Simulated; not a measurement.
# Timings for Ge3Cl: PBE, CCSD(T) and more

Ge3Cl has 4 atoms, and is taken here as neutral and with spin multiplicity 2. A run at the CCSD(T)/def2-SVP level (114 basis functions) took 26 s, on 4 threads of an Arm Neoverse V2, building on an earlier run. Every run below took under a minute.

Neighbour distances: Ge–Ge 2.28 to 2.54 Å, Ge–Cl 2.16 Å. Single points, computed with an electronic-structure code. Settings: unrestricted; no search from other starts; started from an earlier run. Each run used 4 threads of an Arm Neoverse V2.

| Method | Basis | Energy (hartree) | Correlation energy (hartree) | Dipole (D) | Wall time | Notes |
| --- | --- | --- | --- | --- | --- | --- |
| PBE-D4 | def2-TZVP (181 functions) | −6690.14266 | – | 1.28 | 2.8 s | also forces |
| r²SCAN-D4 | def2-TZVP (181 functions) | −6691.19511 | – | – | 7.5 s |  |
| PBE0-D4 | def2-TZVP (181 functions) | −6690.32094 | – | – | 6.0 s |  |
| r²SCANh-D4 | def2-TZVP (181 functions) | −6691.16743 | – | – | 10 s |  |
| PBE-QIDH | def2-TZVP (181 functions) | −6689.23034 | – | – | 11 s | 32 frozen orbitals |
| CCSD(T) | def2-SVP (114 functions) | −6685.46632 | −0.80026 | – | 26 s | 32 frozen orbitals |

No ratio to PBE-D4/def2-TZVP is drawn for the higher levels, since the runs differ in settings.

The CCSD(T)/def2-SVP run was launched with `dft run in.yaml --threads 4 --pin off --events-out ev --progress --plain --max-ram 4787MiB`.

Each time is the wall time of a single run on a shared host, where other jobs can slow it. The program was a development build of December 2026, and later builds may differ in speed. Results belong to these settings; their convergence is not shown here.
